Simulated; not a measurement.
# MoPd3: results and run times by method

The system is a crystal of composition MoPd3. A relaxation of cell and atoms at the r²SCAN level (4 atoms, 18×18×18 k mesh) finished in 93 s, on 4 threads of an Intel Xeon 6975P-C (Granite Rapids). Every run below took under ten minutes.

Starting cell: 4 atoms, space group R-3m, edges of 9.203 Å, angles of 17.3°, 15.04 Å³ per atom. Relaxations of cell and atoms, run with an electronic-structure code. Settings: an 18×18×18 k mesh; no spin polarisation.

| Method | Basis | Relaxed volume (Å³/atom) | Gap (eV) | Wall time | Hardware | Notes |
| --- | --- | --- | --- | --- | --- | --- |
| PBE | PAW, 420 eV | 15.33 | none | 6.3 min | 1 thread, Arm Neoverse V2 |  |
| r²SCAN | PAW, 500 eV | 14.99 | none | 93 s | 4 threads, Intel Xeon 6975P-C (Granite Rapids) | also fields on a grid |

No ratio is drawn from the two times, since the runs differ in hardware and settings.

The r²SCAN run was launched with `dft run input.yaml --threads 4 --pin off --max-ram 10240MiB --backend cpu --events-out ev --progress --plain --runs-dir out`.

Times are wall-clock times, each measured once on a shared host, where other jobs can slow it. The times of the program are those of a development build of December 2026. The results hold for the settings shown, and need not be converged.
